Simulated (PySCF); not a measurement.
Timings for C5H6O2SeSi: mPW1PW91 and B97-2

C5H6O2SeSi (SMILES O=c1cc([SiH3])occ1[SeH]) has 15 atoms, and is taken here as neutral and with spin multiplicity 1. An NMR calculation at the B97-2/pcSseg-1 level (214 basis functions) needed 45 s in PySCF, on 1 thread of an AMD EPYC 7B13 (Zen 3). Every run below took under a minute.

Neighbour distances include: C–Se 1.88 Å, Si–C 1.90 Å, C–O 1.23 to 1.34 Å, C–C 1.35 to 1.47 Å. NMR calculations, run with PySCF 2.14.0 (with in-house routines). Settings: pcSseg-1 (214 functions); density fitting. Hardware for each run: 1 thread of an AMD EPYC 7B13 (Zen 3).

Method    Mean C shielding (ppm)  Mean H shielding (ppm)  HOMO–LUMO gap (eV)  Wall time  Notes
B97-2     34.6                    25.97                   4.55                45 s       continuum solvent, benzene; also field gradients and fields on a grid
mPW1PW91  31.3                    25.86                   4.82                31 s       continuum solvent, cyclohexane

No ratio is drawn from the two times, since the runs differ in settings.

Times are wall-clock times, each measured once on a shared host, where other jobs can slow it. Results belong to these settings; their convergence is not shown here.
